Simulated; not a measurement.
What PBE and CCSD(T) cost for K2Na

K2Na has 3 atoms, and is taken here as neutral and with spin multiplicity 2. A run at the CCSD(T)/def2-TZVPP level (98 basis functions) needed 7.5 s, on 4 threads of an Arm Neoverse V1, building on an earlier run. Every run below took under ten seconds.

Neighbour distances: K–Na 3.73 Å. Single points, run with an electronic-structure code. Settings: unrestricted; no search from other starts; started from an earlier run. Each run used 4 threads of an Arm Neoverse V1.

Method   Basis                      Energy (hartree)  Correlation energy (hartree)  Dipole (D)  Wall time  Notes
PBE      def2-TZVP (98 functions)   −1361.57888       –                             2.06        1.9 s      also forces
revPBE   def2-TZVP (98 functions)   −1361.88735       –                             –           1.9 s
r²SCAN   def2-TZVP (98 functions)   −1362.01605       –                             –           6.5 s
B3LYP    def2-TZVP (98 functions)   −1362.17199       –                             –           2.5 s
PBE0     def2-TZVP (98 functions)   −1361.68601       –                             –           2.1 s
CCSD(T)  def2-TZVPP (98 functions)  −1360.70575       −0.54651                      –           7.5 s      11 frozen orbitals

No ratio to PBE/def2-TZVP is drawn for the higher levels, since the runs differ in settings. ⟨S²⟩ of the unrestricted determinant reaches 1.06, against 0.75 for a pure spin state.

The CCSD(T)/def2-TZVPP run was launched with:
    dft run in.yaml --threads 4 --pin off --events-out ev --progress --plain --max-ram 3916MiB

Times are wall-clock times, each measured once on a shared host, where other jobs can slow it. The times of the program are those of a development build of December 2026. The results hold for the settings shown, and need not be converged.
